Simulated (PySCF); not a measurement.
# Timings for C7H9NO: CAM-B3LYP and PBE0

C7H9NO (SMILES COCc1ccccn1) has 18 atoms, and is taken here as neutral and with spin multiplicity 1. An NMR calculation at the PBE0/pcSseg-1 level (198 basis functions) finished in 29 s in PySCF, on 1 thread of an Arm Neoverse V2. Every run below took under a minute.

Neighbour distances: C–O 1.41 Å, C–N 1.32 to 1.33 Å, C–C 1.38 to 1.51 Å, C–H 1.08 to 1.10 Å. NMR calculations, computed with PySCF 2.14.0 (with in-house routines). Settings: density fitting. Hardware for each run: 1 thread of an Arm Neoverse V2.
- CAM-B3LYP (pcSseg-0, 99 functions): 23 s; mean C shielding 65.5 ppm, mean H shielding 27.41 ppm, HOMO–LUMO gap 8.89 eV
- PBE0 (pcSseg-1, 198 functions; also field gradients): 29 s; mean C shielding 64.4 ppm, mean H shielding 25.97 ppm, HOMO–LUMO gap 6.52 eV

No ratio is drawn from the two times, since the runs differ in settings.

Times are wall-clock times, each measured once on a shared host, where other jobs can slow it. The results hold for the settings shown, and need not be converged.
